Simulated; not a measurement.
# How long does B3LYP take for C24H14S5?

C24H14S5 has 43 atoms, and is taken here with a charge of +1 and with spin multiplicity 2. A run at the B3LYP-D4/def2-TZVP level (1013 basis functions) took 17 s, on one NVIDIA H100 GPU and 2 threads of an AMD EPYC 7R13 (Zen 3), building on an earlier run.

Neighbour distances: C–S 1.73 to 1.76 Å, C–C 1.38 to 1.45 Å, S–H 1.37 Å, C–H 1.10 Å. Single points, computed with an electronic-structure code. Settings: def2-TZVP (1013 functions); unrestricted; no search from other starts; density fitting. Each run used one NVIDIA H100 GPU and 2 threads of an AMD EPYC 7R13 (Zen 3).
- PBE-D4 (started from an earlier run): 20 s; energy −2912.18254 hartree
- B3LYP-D4 (started from an earlier run): 17 s; energy −2914.28742 hartree
- PBE0-D4: 28 s; energy −2912.37653 hartree

No ratio to PBE-D4 is drawn for B3LYP-D4 or PBE0-D4, because of different settings or a start from an earlier run.

The B3LYP-D4 run was launched with `dft run in.yaml --threads 2 --pin off --events-out ev --progress --plain --max-ram 22528MiB --backend cuda --devices 0, --max-vram 18GiB`.

Times are wall-clock times, each measured once on a host shared with other jobs, which makes it rough. Other jobs may have used the GPU too. The times of the program are those of a development build of December 2026. Results belong to these settings; their convergence is not shown here.
